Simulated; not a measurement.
# How long does PBE0 take for Zn13H30O13?

Zn13H30O13 has 56 atoms, and is taken here with a charge of −1 and with spin multiplicity 2. A run at the PBE0-D4/def2-TZVP level (1207 basis functions) finished in 18 s, on one NVIDIA H100 GPU and 11 threads of an AMD EPYC 7R13 (Zen 3). Every run below took under a minute.

Neighbour distances: Zn–Zn 2.68 to 2.99 Å, Zn–O 1.92 to 2.24 Å, Zn–H 1.56 to 1.75 Å, O–H 0.98 to 1.01 Å. Single points, computed with an electronic-structure code. Settings: def2-TZVP (1207 functions); unrestricted; no search from other starts; density fitting. Each run used one NVIDIA H100 GPU and 11 threads of an AMD EPYC 7R13 (Zen 3).

| Method | Energy (hartree) | Wall time | Notes |
| --- | --- | --- | --- |
| BLYP-D4 | −24130.12032 | 11 s | started from an earlier run |
| PBE-D4 | −24124.61734 | 9.5 s | started from an earlier run |
| PBE0-D4 | −24124.85425 | 18 s |  |

No ratio to PBE-D4 is drawn for PBE0-D4, since the runs differ in settings. The highest filled level lies above zero in at least one run, where the extra charge is then held only by the finite basis.

The PBE0-D4 run was launched with `dft run in.yaml --threads 11 --pin off --events-out ev --progress --plain --max-ram 110592MiB --backend cuda --devices 0, --max-vram 75GiB`.

Times are wall-clock times, each measured once on a shared host, where other jobs can slow it. The times of the program are those of a development build of December 2026. Results belong to these settings; their convergence is not shown here.
